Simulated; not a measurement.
# Timings for C6H12N2O: BLYP, CCSD(T) and more

C6H12N2O (SMILES CN=CC=C(NC)OC) has 21 atoms, and is taken here as neutral and with spin multiplicity 1. A run at the CCSD(T)/def2-TZVPP level (447 basis functions) finished in 50 s, on one NVIDIA H100 GPU and 5 threads of an AMD EPYC 7R13 (Zen 3). Every run below took under a minute.

Neighbour distances include: C–O 1.35 to 1.42 Å, C–N 1.27 to 1.45 Å, C–C 1.35 to 1.44 Å, N–H 1.01 Å. Single points, run with an electronic-structure code. Each one ran with one NVIDIA H100 GPU and 5 threads of an AMD EPYC 7R13 (Zen 3).

| Method | Basis | Energy (hartree) | Correlation energy (hartree) | HOMO–LUMO gap (eV) | Dipole (D) | Wall time | Notes |
| --- | --- | --- | --- | --- | --- | --- | --- |
| BLYP-D4 | def2-TZVPP (447 functions) | −420.57229 | – | 3.48 | – | 7.0 s |  |
| revPBE-D4 | def2-TZVPP (447 functions) | −420.62741 | – | 3.50 | – | 6.5 s |  |
| B97M-V | def2-TZVPP (447 functions) | −420.66575 | – | 3.98 | – | 13 s |  |
| r²SCAN-D4 | def2-TZVPP (447 functions) | −420.46165 | – | 3.85 | 5.47 | 9.5 s | also forces |
| CAM-B3LYP-D4 | def2-TZVPP (447 functions) | −420.50573 | – | 7.74 | – | 14 s |  |
| HSE06-D4 | def2-TZVPP (447 functions) | −420.19397 | – | 4.70 | – | 12 s |  |
| PBE0-D4 | def2-TZVPP (447 functions) | −420.21784 | – | 5.46 | – | 6.0 s |  |
| PBE-QIDH | def2-TZVPP (447 functions) | −420.13799 | – | – | – | 12 s | 9 frozen orbitals |
| MP2 | def2-QZVPP (873 functions) | −419.83376 | −1.75720 | – | – | 14 s | 9 frozen orbitals |
| RPA@PBE | def2-TZVPP (447 functions) | −420.61185 | −2.65321 | – | – | 11 s | 9 frozen orbitals |
| CCSD(T) | def2-TZVPP (447 functions) | −419.83608 | −1.77870 | – | – | 50 s | 9 frozen orbitals |

No ratio to BLYP-D4/def2-TZVPP is drawn for the higher levels, because of different settings or a GPU on a shared host. A busy host probably lengthened several of these runs.

The CCSD(T)/def2-TZVPP run was launched with `dft run in.yaml --threads 5 --pin off --events-out ev --progress --plain --max-ram 66560MiB --backend cuda --devices 0, --max-vram 37GiB`.

Times are wall-clock times, each measured once on a host shared with other jobs, which makes it rough. Other jobs may have used the GPU too. The times of the program are those of a development build of December 2026. Unless noted, its times include a search for a lower state from other starts. The results hold for the settings shown, and need not be converged.
